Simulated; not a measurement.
# Timings for TaH3O4: PBE, PBE0 and more

TaH3O4 has 8 atoms, and is taken here as neutral and with spin multiplicity 3, which need not be its ground state. A run at the PBE0-D4/def2-TZVP level (182 basis functions) needed 6.0 s, on 4 threads of an Arm Neoverse V1.

Neighbour distances: Ta–O 1.90 to 1.94 Å, O–O 1.48 Å, Ta–H 1.78 Å, O–H 0.97 Å. Single points, computed with an electronic-structure code. Settings: def2-TZVP (182 functions); unrestricted; no search from other starts; core potential. Each one ran with 4 threads of an Arm Neoverse V1.

| Method | Energy (hartree) | Wall time | Notes |
| --- | --- | --- | --- |
| PBE-D4 | −359.55769 | 9.0 s | started from an earlier run |
| r²SCAN-D4 | −359.71181 | 7.5 s | started from an earlier run |
| PBE0-D4 | −359.47771 | 6.0 s |  |

No ratio to PBE-D4 is drawn for r²SCAN-D4 or PBE0-D4, because of different settings or a start from an earlier run.

The PBE0-D4 run was launched with `dft run in.yaml --threads 4 --pin off --events-out ev --progress --plain --max-ram 3916MiB`.

Times are wall-clock times, each measured once on a host shared with other jobs, which makes it rough. The times of the program are those of a development build of December 2026. Results belong to these settings; their convergence is not shown here.
